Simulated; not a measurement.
The cost of calculations on C26H26Se4Si2

C26H26Se4Si2 has 58 atoms, and is taken here with a charge of −1 and with spin multiplicity 2. A run at the PBE0-D4/def2-SVP level (658 basis functions) finished in 13 s, on one NVIDIA H100 GPU and 2 threads of an AMD EPYC 7R13 (Zen 3). Every run below took under a minute.

Neighbour distances: C–Se 1.89 to 1.90 Å, Si–C 1.85 to 1.89 Å, C–C 1.24 to 1.44 Å, C–H 1.10 to 1.11 Å. Single points, run with an electronic-structure code. Settings: def2-SVP (658 functions); unrestricted; no search from other starts; density fitting. Each run used one NVIDIA H100 GPU and 2 threads of an AMD EPYC 7R13 (Zen 3).

Method   Energy (hartree)  Wall time  Notes
PBE-D4   −11186.62417      7.0 s      started from an earlier run
PBE0-D4  −11187.06451      13 s

No ratio is drawn from the two times, since the runs differ in settings.

The PBE0-D4 run was launched with:
    dft run in.yaml --threads 2 --pin off --events-out ev --progress --plain --max-ram 20480MiB --backend cuda --devices 0, --max-vram 18GiB

Times are wall-clock times, each measured once on a host shared with other jobs, which makes it rough. Other jobs may have used the GPU too. The program was a development build of December 2026, and later builds may differ in speed. Results belong to these settings; their convergence is not shown here.
